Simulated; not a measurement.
Timings for C10H14RuSi2: PBE, MP2 and more

C10H14RuSi2 has 27 atoms, and is taken here as neutral and with spin multiplicity 1. A run at the MP2/def2-SVP level (277 basis functions) finished in 16 s, on 4 threads of an Arm Neoverse V1, building on an earlier run.

Neighbour distances include: Ru–C 2.17 to 2.19 Å, Si–C 1.87 Å, C–C 1.44 to 1.45 Å, Si–H 1.50 to 1.51 Å. Single points, run with an electronic-structure code. Settings: no search from other starts. Each run used 4 threads of an Arm Neoverse V1.

Method     Basis                      Energy (hartree)  Correlation energy (hartree)  HOMO–LUMO gap (eV)  Dipole (D)  Wall time  Notes
PBE-D4     def2-SVP (277 functions)   −1062.22052       –                             3.79                –           8.0 s      core potential; started from an earlier run
r²SCAN-D4  def2-TZVP (508 functions)  −1063.38083       –                             4.15                0.15        39 s       core potential; started from an earlier run; also forces
HF         STO-3G (109 functions)     −5351.15748       –                             14.00               –           2.3 s
PBE0-D4    def2-SVP (277 functions)   −1062.27935       –                             6.28                –           16 s       core potential; started from an earlier run
MP2        def2-SVP (277 functions)   −1060.35853       −2.04101                      –                   –           16 s       20 frozen orbitals; core potential; started from an earlier run

No ratio to PBE-D4/def2-SVP is drawn for r²SCAN-D4/def2-TZVP, PBE0-D4/def2-SVP or MP2/def2-SVP, because of different settings or a start from an earlier run.

The MP2/def2-SVP run was launched with:
    dft run in.yaml --threads 4 --pin off --events-out ev --progress --plain --max-ram 6963MiB

Each time is the wall time of a single run on a shared host, where other jobs can slow it. The times of the program are those of a development build of December 2026. The results hold for the settings shown, and need not be converged.
